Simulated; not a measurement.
What PBE and r²SCAN cost for CaTiN2

The system is a crystal of composition CaTiN2. A run at the r²SCAN level (8 atoms, 8×4×6 k mesh) took 31 s, on 2 threads of an Arm Neoverse V2.

Cell: 8 atoms, space group Pmc2_1, edges of 3.444, 6.447 and 5.284 Å, angles of 90°, 14.67 Å³ per atom. Single points with forces, stress and bands on a path, run with an electronic-structure code. Settings: an 8×4×6 k mesh; no spin polarisation. Each one ran with 2 threads of an Arm Neoverse V2.

Method  Basis        Gap (eV)  Pressure (GPa)  Largest force (eV/Å)  Wall time
PBE     PAW, 420 eV  1.58      1.9             0.131                 13 s
r²SCAN  PAW, 500 eV  1.86      0.0             0.008                 31 s

No ratio is drawn from the two times, since the runs differ in settings.

The r²SCAN run was launched with:
    dft run input.yaml --threads 2 --pin off --max-ram 3686MiB --backend cpu --events-out ev --progress --plain --runs-dir out

Times are wall-clock times, each measured once on a shared host, where other jobs can slow it. The program was a development build of December 2026, and later builds may differ in speed. Gaps are read on the k mesh, which can miss the band edges. The results hold for the settings shown, and need not be converged.
